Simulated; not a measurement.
Timings for Al2H2S2F4: r²SCAN, CCSD(T) and more

Al2H2S2F4 has 10 atoms, and is taken here as neutral and with spin multiplicity 1. A run at the CCSD(T)/def2-SVP level (138 basis functions) needed 48 s, on 2 threads of an Arm Neoverse V2. Every run below took under a minute.

Neighbour distances: Al–S 2.16 to 2.44 Å, Al–Al 2.71 Å, Al–F 1.65 to 1.88 Å, S–H 1.35 to 1.39 Å. Single points, computed with an electronic-structure code. Hardware for each run: 2 threads of an Arm Neoverse V2.

Method   Basis                       Energy (hartree)  Correlation energy (hartree)  Wall time  Notes
MP2      def2-TZVPP (320 functions)  −1680.01430       −1.51891                      20 s       24 frozen orbitals
CCSD(T)  def2-SVP (138 functions)    −1678.73714       −1.19810                      48 s       24 frozen orbitals

No ratio is drawn from the two times, since the runs differ in settings.

Another geometry was used too. Neighbour distances: Al–S 2.19 to 2.57 Å, Al–Al 2.72 Å, Al–F 1.64 to 2.20 Å, S–H 1.34 Å. Single point, run with an electronic-structure code. Settings: def2-SVP (138 functions); no search from other starts. r²SCAN-D4 took 4.8 s on 2 threads of an Arm Neoverse V2. Result: energy −1681.27595 hartree, HOMO–LUMO gap 5.72 eV.

The CCSD(T)/def2-SVP run was launched with:
    dft run input.yaml --threads 2 --pin off --max-ram 6090MiB --events-out events.jsonl --progress --plain --runs-dir runs

Each time is the wall time of a single run on a host shared with other jobs, which makes it rough. The program was a development build of December 2026, and later builds may differ in speed. Unless noted, its times include a search for a lower state from other starts. The results hold for the settings shown, and need not be converged.
